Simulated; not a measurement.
# Li2ZnO2 at 3 levels of theory: results, times and hardware

The system is a crystal of composition Li2ZnO2. A run at the r²SCAN level (10 atoms, 6×6×6 k mesh) took 78 s, on 4 threads of an Intel Xeon Platinum 8488C (Sapphire Rapids).

Cell: 10 atoms, space group Cm, edges of 4.879, 4.879 and 5.280 Å, angles of 105.5°, 105.5° and 81.1°, 11.62 Å³ per atom. Single points with forces and stress, computed with an electronic-structure code. Settings: no spin polarisation. Each run used 4 threads of an Intel Xeon Platinum 8488C (Sapphire Rapids).
- PBE (plane waves to 420 eV with PAW; 4×4×4 mesh): 2.4 s; gap 1.85 eV, pressure 0.0 GPa, largest force 0.008 eV/Å
- PBEsol (plane waves to 420 eV with PAW; 6×6×6 mesh; also bands on a path, DOS, Bader charges, populations and fields on a grid): 58 s; gap 1.78 eV, pressure −3.2 GPa, largest force 0.296 eV/Å
- r²SCAN (plane waves to 500 eV with PAW; 6×6×6 mesh; also bands on a path, DOS, Bader charges and populations): 78 s; gap 2.23 eV, pressure −3.3 GPa, largest force 0.245 eV/Å

No ratio to PBE is drawn for r²SCAN, since the runs differ in settings.

The r²SCAN run was launched with `dft run input.yaml --threads 4 --pin off --max-ram 8192MiB --backend cpu --events-out ev --progress --plain --runs-dir out`.

Times are wall-clock times, each measured once on a host shared with other jobs, which makes it rough. The program was a development build of December 2026, and later builds may differ in speed. Gaps are read on the k mesh, which can miss the band edges. Results belong to these settings; their convergence is not shown here.
